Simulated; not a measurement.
# CH2NaOSn at 2 levels of theory: results, times and hardware

CH2NaOSn has 6 atoms, and is taken here with a charge of −1 and with spin multiplicity 1. A run at the r²SCAN-D4/def2-SVPD level (109 basis functions) finished in 2.0 s, on 2 threads of an Intel Xeon at 2.7 GHz. Every run below took under ten seconds.

Neighbour distances include: Sn–C 2.06 Å, Na–O 1.99 Å, Na–C 2.59 Å, C–O 1.27 Å. Single points, computed with an electronic-structure code. Each run used 2 threads of an Intel Xeon at 2.7 GHz.
- r²SCAN-D4 (def2-SVPD, 109 functions; no search from other starts; core potential): 2.0 s; energy −490.93399 hartree
- HF (STO-3G, 48 functions): 0.67 s; energy −6235.22383 hartree

No cost ratio is given, since the runs differ in settings.

The r²SCAN-D4/def2-SVPD run was launched with `dft run input.yaml --threads 2 --pin off --max-ram 4350MiB --events-out events.jsonl --progress --plain --runs-dir runs`.

Times are wall-clock times, each measured once on a host shared with other jobs, which makes it rough. The times of the program are those of a development build of December 2026. Unless noted, its times include a search for a lower state from other starts. The results hold for the settings shown, and need not be converged.
